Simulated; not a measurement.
# How long does MP2 take for AlB2H2ClF?

AlB2H2ClF (SMILES F[B+][BH2-][Al+][Cl]) has 7 atoms, and is taken here with a charge of +1 and with spin multiplicity 1. A run at the MP2/def2-TZVPP level (205 basis functions) needed 13 s, on 1 thread of an AMD EPYC (Zen 3).

Neighbour distances include: Al–Cl 2.04 Å, Al–B 2.03 Å, B–F 1.25 Å, B–B 1.59 Å. Single points, computed with an electronic-structure code. Hardware for each run: 1 thread of an AMD EPYC (Zen 3).
- PBE0 (def2-TZVPD, 221 functions; also forces): 27 s; energy −852.83473 hartree, HOMO–LUMO gap 6.72 eV
- MP2 (def2-TZVPP, 205 functions; 13 frozen orbitals): 13 s; energy −851.98398 hartree, correlation energy −0.68206 hartree
- CCSD(T) (def2-SVP, 88 functions; 13 frozen orbitals): 11 s; energy −851.45708 hartree, correlation energy −0.58225 hartree

No ratio to PBE0/def2-TZVPD is drawn for MP2/def2-TZVPP or CCSD(T)/def2-SVP, since the runs differ in settings.

Another geometry was used too. Neighbour distances include: Al–Cl 1.99 Å, Al–B 2.05 Å, B–F 1.24 Å, B–B 1.56 Å. Single point, computed with an electronic-structure code. Settings: def2-SVP (88 functions); no search from other starts. r²SCAN-D4 took 4.2 s on 1 thread of an AMD EPYC (Zen 3). Result: energy −852.71152 hartree, HOMO–LUMO gap 5.30 eV.

The MP2/def2-TZVPP run was launched with `dft run input.yaml --threads 1 --pin off --max-ram 2610MiB --events-out events.jsonl --progress --plain --runs-dir runs`.

Each time is the wall time of a single run on a shared host, where other jobs can slow it. The program was a development build of December 2026, and later builds may differ in speed. Unless noted, its times include a search for a lower state from other starts. Results belong to these settings; their convergence is not shown here.
